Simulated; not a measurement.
# What PBEsol and r²SCAN cost for Pb8SeS7

The system is a periodic cell of composition Pb8SeS7. A run at the r²SCAN level (64 atoms, 1×1×1 shifted k mesh) needed 11 s, on one NVIDIA H100 GPU and 4 threads of an AMD EPYC 7R13 (Zen 3). Every run below took under a minute.

Cell: 64 atoms, space group P1, edges of 11.847 Å, angles of 90°, 25.98 Å³ per atom. Single point with forces, populations and analysis of states, computed with an electronic-structure code. Settings: plane waves to 500 eV with PAW; a 1×1×1 shifted k mesh; no spin polarisation; symmetry off. r²SCAN took 11 s on one NVIDIA H100 GPU and 4 threads of an AMD EPYC 7R13 (Zen 3). Result: gap 1.76 eV, largest force 0.016 eV/Å.

Starting cell: 64 atoms, space group P1, edges of 11.848 Å, angles of 90°, 25.99 Å³ per atom. Relaxation of the atoms and part of the cell, run with an electronic-structure code. Further output: populations. Settings: plane waves to 420 eV with PAW; a 1×1×1 shifted k mesh; no spin polarisation; symmetry off. PBEsol took 9.7 s on one NVIDIA H100 GPU and 4 threads of an AMD EPYC 7R13 (Zen 3). Result: relaxed volume 25.98 Å³/atom, gap 1.52 eV.

The r²SCAN run was launched with `dft run in.yaml --threads 4 --pin off --max-ram 58900MiB --runs-dir r --events-out ev --progress --plain --backend cuda --devices 0, --max-vram 37GiB`.

Times are wall-clock times, each measured once on a host shared with other jobs, which makes it rough. Other jobs may have used the GPU too. The program was a development build of December 2026, and later builds may differ in speed. Gaps are read on the k mesh, which can miss the band edges. Results belong to these settings; their convergence is not shown here.
